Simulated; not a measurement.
# What PBE and CCSD(T) cost for AgSiH3Cl

AgSiH3Cl (SMILES [Ag+].[SiH3]Cl) has 6 atoms, and is taken here with a charge of +1 and with spin multiplicity 1. A run at the CCSD(T)/def2-TZVPPD level (206 basis functions) took 45 s, on 4 threads of an Intel Xeon Platinum 8259CL (Cascade Lake).

Neighbour distances: Si–Cl 2.15 Å, Si–H 1.47 Å. No bond of normal length joins Ag and SiH3Cl, which come within 3.57 Å. Single points, run with an electronic-structure code. Settings: def2-TZVPPD (206 functions); core potential. Hardware for each run: 4 threads of an Intel Xeon Platinum 8259CL (Cascade Lake).
- PBE-D4: 2.0 s; energy −897.92433 hartree
- r²SCAN-D4: 2.4 s; energy −898.24492 hartree
- B3LYP-D4: 2.0 s; energy −898.36119 hartree
- PBE0-D4: 2.0 s; energy −897.98436 hartree, HOMO–LUMO gap 3.32 eV
- ωB97M-V: 6.0 s; energy −898.15027 hartree
- CCSD(T) (10 frozen orbitals): 45 s; energy −897.12523 hartree, correlation energy −0.97983 hartree

At the same numerical settings on the same kind of machine, r²SCAN-D4 took about 1.2 times as long as PBE-D4, ωB97M-V about 2.9 times and CCSD(T) about 22 times.

The CCSD(T) run was launched with `dft run in.yaml --threads 4 --pin off --events-out ev --progress --plain --max-ram 9574MiB`.

Each time is the wall time of a single run on a shared host, where other jobs can slow it. The times of the program are those of a development build of December 2026. Unless noted, its times include a search for a lower state from other starts. The results hold for the settings shown, and need not be converged.
